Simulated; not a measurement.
# Timings for C5H4FNO2: r²SCAN, CCSD(T) and more

C5H4FNO2 (SMILES O=COc1ccc(F)[nH]1) has 13 atoms, and is taken here as neutral and with spin multiplicity 1. A run at the CCSD(T)/def2-SVP level (146 basis functions) needed 47 s, on 4 threads of an Arm Neoverse V2.

Neighbour distances include: C–F 1.33 Å, C–O 1.20 to 1.37 Å, C–N 1.37 to 1.38 Å, C–C 1.37 to 1.44 Å. Single points, computed with an electronic-structure code. Each run used 4 threads of an Arm Neoverse V2.
- MP2 (def2-TZVPP, 335 functions; 9 frozen orbitals): 9.6 s; energy −497.13355 hartree, correlation energy −1.68612 hartree
- CCSD(T) (def2-SVP, 146 functions; 9 frozen orbitals): 47 s; energy −496.29628 hartree, correlation energy −1.42876 hartree

No ratio is drawn from the two times, since the runs differ in settings.

Another geometry was used too. Neighbour distances include: C–F 1.33 Å, C–O 1.19 to 1.38 Å, C–N 1.36 to 1.37 Å, C–C 1.36 to 1.42 Å. Single point, computed with an electronic-structure code. Settings: def2-SVP (146 functions); no search from other starts. r²SCAN-D4 took 2.0 s on 4 threads of an Arm Neoverse V2. Result: energy −497.33331 hartree.

The CCSD(T)/def2-SVP run was launched with `dft run input.yaml --threads 4 --pin off --max-ram 7830MiB --events-out events.jsonl --progress --plain --runs-dir runs`.

Times are wall-clock times, each measured once on a host shared with other jobs, which makes it rough. The program was a development build of December 2026, and later builds may differ in speed. Unless noted, its times include a search for a lower state from other starts. Results belong to these settings; their convergence is not shown here.
